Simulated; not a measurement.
# The cost of calculations on C2HNO2

C2HNO2 (SMILES C#N.O=C=O) has 6 atoms, and is taken here as neutral and with spin multiplicity 1. A run at the CCSD(T)/def2-TZVPPD level (208 basis functions) finished in 64 s, on 4 threads of an Arm Neoverse V1.

Neighbour distances: C–O 1.15 to 1.16 Å, C–N 1.15 Å, C–H 1.07 Å. No bond of normal length joins CHN and CO2, which come within 3.21 Å. Single points, run with an electronic-structure code. Each run used 4 threads of an Arm Neoverse V1.

| Method | Basis | Energy (hartree) | Correlation energy (hartree) | HOMO–LUMO gap (eV) | Wall time | Notes |
| --- | --- | --- | --- | --- | --- | --- |
| BLYP-D4 | def2-TZVPPD (208 functions) | −282.10523 | – | – | 1.5 s |  |
| PBE-D4 | def2-TZVPPD (208 functions) | −281.83147 | – | – | 1.4 s |  |
| B97M-V | def2-TZVPPD (208 functions) | −282.08203 | – | – | 4.2 s |  |
| r²SCAN-D4 | def2-TZVPPD (208 functions) | −281.98816 | – | – | 2.3 s |  |
| HF | STO-3G (26 functions) | −276.73965 | – | – | 0.10 s |  |
| B3LYP-D4 | def2-TZVPPD (208 functions) | −282.14121 | – | – | 1.9 s |  |
| PBE0-D4 | def2-TZVPPD (208 functions) | −281.81746 | – | 10.38 | 1.8 s |  |
| ωB97M-V | def2-TZVPPD (208 functions) | −282.06021 | – | – | 4.9 s |  |
| B2PLYP | def2-TZVPPD (208 functions) | −281.94794 | – | – | 3.5 s | 5 frozen orbitals |
| MP2 | def2-QZVPPD (354 functions) | −281.65351 | −1.01104 | – | 9.0 s | 5 frozen orbitals |
| CCSD(T) | def2-TZVPPD (208 functions) | −281.61874 | −0.98754 | – | 64 s | 5 frozen orbitals |

At the same numerical settings on the same kind of machine, ωB97M-V/def2-TZVPPD took about 3.5 times as long as PBE-D4/def2-TZVPPD, B2PLYP/def2-TZVPPD about 2.5 times and CCSD(T)/def2-TZVPPD about 46 times. No ratio to PBE-D4/def2-TZVPPD is drawn for MP2/def2-QZVPPD, since the runs differ in settings.

The CCSD(T)/def2-TZVPPD run was launched with `dft run in.yaml --threads 4 --pin off --events-out ev --progress --plain --max-ram 9574MiB`.

Times are wall-clock times, each measured once on a host shared with other jobs, which makes it rough. The program was a development build of December 2026, and later builds may differ in speed. Unless noted, its times include a search for a lower state from other starts. The results hold for the settings shown, and need not be converged.
